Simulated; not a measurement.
Timings for Si2H: PBE, CCSD(T) and more

Si2H has 3 atoms, and is taken here with a charge of +1 and with spin multiplicity 5, which need not be its ground state. A run at the CCSD(T)/def2-TZVPP level (98 basis functions) took 2.2 s, on 4 threads of an Arm Neoverse V1, building on an earlier run.

Neighbour distances: Si–Si 2.28 Å, Si–H 1.52 Å. Single points, computed with an electronic-structure code. Settings: unrestricted; no search from other starts; started from an earlier run. Hardware for each run: 4 threads of an Arm Neoverse V1.

Method      Basis                      Energy (hartree)  Correlation energy (hartree)  Wall time  Notes
PBE-D4      def2-TZVP (80 functions)   −578.81130        –                             0.71 s
r²SCAN-D4   def2-TZVP (80 functions)   −579.05179        –                             1.7 s
HF          def2-TZVP (80 functions)   −578.03767        –                             0.60 s
B3LYP-D4    def2-TZVP (80 functions)   −579.13827        –                             0.70 s
r²SCANh-D4  def2-TZVP (80 functions)   −579.04796        –                             1.7 s
ωB97X-V     def2-TZVP (80 functions)   −578.98490        –                             2.8 s
B2PLYP      def2-TZVP (80 functions)   −578.85400        –                             1.3 s      10 frozen orbitals
MP2         def2-TZVP (80 functions)   −578.15868        −0.12100                      0.35 s     10 frozen orbitals
RPA@PBE     def2-TZVP (80 functions)   −578.30329        −0.29501                      1.0 s      10 frozen orbitals
CCSD(T)     def2-TZVPP (98 functions)  −578.20209        −0.16407                      2.2 s      10 frozen orbitals

No ratio to PBE-D4/def2-TZVP is drawn for the higher levels, because of different settings or a start from an earlier run.

The CCSD(T)/def2-TZVPP run was launched with:
    dft run in.yaml --threads 4 --pin off --events-out ev --progress --plain --max-ram 3916MiB

Each time is the wall time of a single run on a shared host, where other jobs can slow it. The program was a development build of December 2026, and later builds may differ in speed. Results belong to these settings; their convergence is not shown here.
